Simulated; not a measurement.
Cu13Cl2: results and run times by method

Cu13Cl2 has 15 atoms, and is taken here with a charge of +1 and with spin multiplicity 3, which need not be its ground state. A run at the PBE0-D4/def2-TZVP level (659 basis functions) needed 26 s, on one NVIDIA H100 GPU and 2 threads of an AMD EPYC 7R13 (Zen 3). Every run below took under a minute.

Neighbour distances: Cu–Cu 2.36 to 2.67 Å, Cu–Cl 2.32 to 2.51 Å. Single points, computed with an electronic-structure code. Settings: def2-TZVP (659 functions); unrestricted; no search from other starts; density fitting. Each run used one NVIDIA H100 GPU and 2 threads of an AMD EPYC 7R13 (Zen 3).

Method   Energy (hartree)  Wall time  Notes
BLYP-D4  −22249.04828      14 s       started from an earlier run
PBE-D4   −22244.28669      16 s       started from an earlier run
PBE0-D4  −22244.19783      26 s

No ratio to PBE-D4 is drawn for PBE0-D4, since the runs differ in settings.

The PBE0-D4 run was launched with:
    dft run in.yaml --threads 2 --pin off --events-out ev --progress --plain --max-ram 32768MiB --backend cuda --devices 0, --max-vram 18GiB

Each time is the wall time of a single run on a shared host, where other jobs can slow it. Other jobs may have used the GPU too. The times of the program are those of a development build of December 2026. Results belong to these settings; their convergence is not shown here.
